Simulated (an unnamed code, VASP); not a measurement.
# The cost of calculations on Y3Pb

The system is a crystal of composition Y3Pb. A run at the r²SCAN level (4 atoms, 6×6×6 k mesh) needed 7.1 min in VASP, with 1 MPI rank on an Intel Xeon Platinum 8488C (Sapphire Rapids).

Starting cell: 4 atoms, space group I4/mmm, edges of 6.310 Å, angles of 136.1°, 136.1° and 63.9°, 29.84 Å³ per atom. Relaxation of cell and atoms, computed with the unnamed code. Settings: plane waves to 420 eV with PAW; a 14×14×14 k mesh; no spin polarisation; PBE. Result: relaxed volume 29.66 Å³/atom, no gap.

The cell is the same as at the start above. Single point with forces and stress, run with VASP 6.6.1. Settings: plane waves to 550 eV with PAW (Pb_d, Y_sv); a 6×6×6 k mesh; no spin polarisation. r²SCAN took 7.1 min with 1 MPI rank on an Intel Xeon Platinum 8488C (Sapphire Rapids). Result: no gap, pressure −0.5 GPa.

The time of r²SCAN includes a first step with PBE, which took 94 s.

Each step of the r²SCAN run was launched with `mpirun -np 1 vasp_std > vasp.out`.

Each time is the wall time of a single run on a shared host, where other jobs can slow it. Results belong to these settings; their convergence is not shown here.
